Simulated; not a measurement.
What PBE and CCSD(T) cost for CAlN

CAlN has 3 atoms, and is taken here as neutral and with spin multiplicity 1. A run at the CCSD(T)/def2-QZVPP level (184 basis functions) took 13 s, on 1 thread of an Arm Neoverse V1. Every run below took under a minute.

Neighbour distances: Al–C 2.03 Å, C–N 1.16 Å. Single points, computed with an electronic-structure code.

Method               Basis                       Energy (hartree)  Correlation energy (hartree)  HOMO–LUMO gap (eV)  Dipole (D)  Wall time  Hardware                         Notes
BLYP                 cc-pVDZ (46 functions)      −335.24590        –                             –                   –           4.0 s      1 thread, Intel Xeon at 2.5 GHz
PBE                  cc-pVDZ (46 functions)      −335.00866        –                             2.89                –           3.0 s      1 thread, Intel Xeon at 2.5 GHz
B97M-V               cc-pVDZ (46 functions)      −335.19492        –                             –                   –           11 s       1 thread, Intel Xeon at 2.5 GHz
r²SCAN               cc-pVDZ (46 functions)      −335.16952        –                             –                   2.90        8.2 s      1 thread, Intel Xeon at 2.5 GHz  also forces
HF                   def2-TZVPP (104 functions)  −334.26144        –                             –                   –           5.0 s      1 thread, AMD EPYC 7R13 (Zen 3)  unrestricted
B3LYP                cc-pVDZ (46 functions)      −335.27883        –                             –                   –           3.4 s      1 thread, Intel Xeon at 2.5 GHz
PBE0                 cc-pVDZ (46 functions)      −335.02989        –                             4.64                3.05        4.8 s      1 thread, Intel Xeon at 2.5 GHz  also forces
ωB97M-V              cc-pVDZ (46 functions)      −335.22817        –                             8.50                3.31        11 s       1 thread, Intel Xeon at 2.5 GHz  also forces
B2PLYP               cc-pVDZ (46 functions)      −335.05875        –                             –                   –           6.0 s      1 thread, Intel Xeon at 2.5 GHz  7 frozen orbitals
RPA@PBE              cc-pVDZ (46 functions)      −334.70931        −0.50010                      –                   –           6.5 s      1 thread, Intel Xeon at 2.5 GHz  7 frozen orbitals
FIC-NEVPT4(SD)(6,5)  6-31G (31 functions)        −334.39288        –                             –                   –           5.5 s      1 thread, Intel Xeon at 2.5 GHz  frozen core; no search from other starts
CCSD(T)              def2-TZVPP (104 functions)  −334.67578        −0.41436                      –                   –           2.5 s      1 thread, AMD EPYC 7R13 (Zen 3)  7 frozen orbitals
CCSD(T)              def2-QZVPP (184 functions)  −334.70799        −0.43690                      –                   –           13 s       1 thread, Arm Neoverse V1        7 frozen orbitals
BCCD(T)              cc-pVDZ (46 functions)      −334.57789        −0.34869                      –                   –           7.5 s      1 thread, Intel Xeon at 2.5 GHz  7 frozen orbitals
CCSDT                cc-pVDZ (46 functions)      −334.57817        −0.34902                      –                   –           17 s       1 thread, Intel Xeon at 2.5 GHz  7 frozen orbitals; density fitting
CCSDT(Q)             cc-pVDZ (46 functions)      −334.57989        −0.35069                      –                   –           40 s       1 thread, Intel Xeon at 2.5 GHz  7 frozen orbitals

No ratio to PBE/cc-pVDZ is drawn for the higher levels, because of different hardware or settings or possibly different loads on the hosts. A busy host probably lengthened several of these runs.

The CCSD(T)/def2-QZVPP run was launched with:
    dft run in.yaml --threads 1 --pin off --events-out ev --progress --plain --max-ram 2393MiB

Each time is the wall time of a single run on a host shared with other jobs, which makes it rough. The times of the program are those of a development build of December 2026. Unless noted, its times include a search for a lower state from other starts. The results hold for the settings shown, and need not be converged.
